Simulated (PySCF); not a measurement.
# ErN3O9: results and run times by method

ErN3O9 has 13 atoms, and is taken here as neutral and with spin multiplicity 1. A run at the r²SCAN level (201 basis functions) needed 18 s in PySCF, on 4 threads of an Arm Neoverse V2, building on an earlier run.

Neighbour distances: Er–O 2.30 Å, Er–N 2.74 Å, N–O 1.18 to 1.28 Å. Single points with forces, run with PySCF 2.14.0. Settings: Er lcecp-1-SVP with ECP57, O def2-SVP, N def2-SVP (201 functions); density fitting; 11 f electrons in the core, outside the multiplicity; started from an earlier run. Each run used 4 threads of an Arm Neoverse V2.
- BP86: 11 s; energy −878.90448 hartree, HOMO–LUMO gap 3.86 eV
- PBE: 12 s; energy −878.01227 hartree, HOMO–LUMO gap 3.84 eV
- M06-L: 18 s; energy −878.70767 hartree, HOMO–LUMO gap 4.44 eV
- r²SCAN: 18 s; energy −878.41556 hartree, HOMO–LUMO gap 4.36 eV

No ratio to PBE is drawn for M06-L or r²SCAN, because of a start from an earlier run.

The r²SCAN run was launched with `OMP_NUM_THREADS=4 python run.py`.

Times are wall-clock times, each measured once on a shared host, where other jobs can slow it. The results hold for the settings shown, and need not be converged.
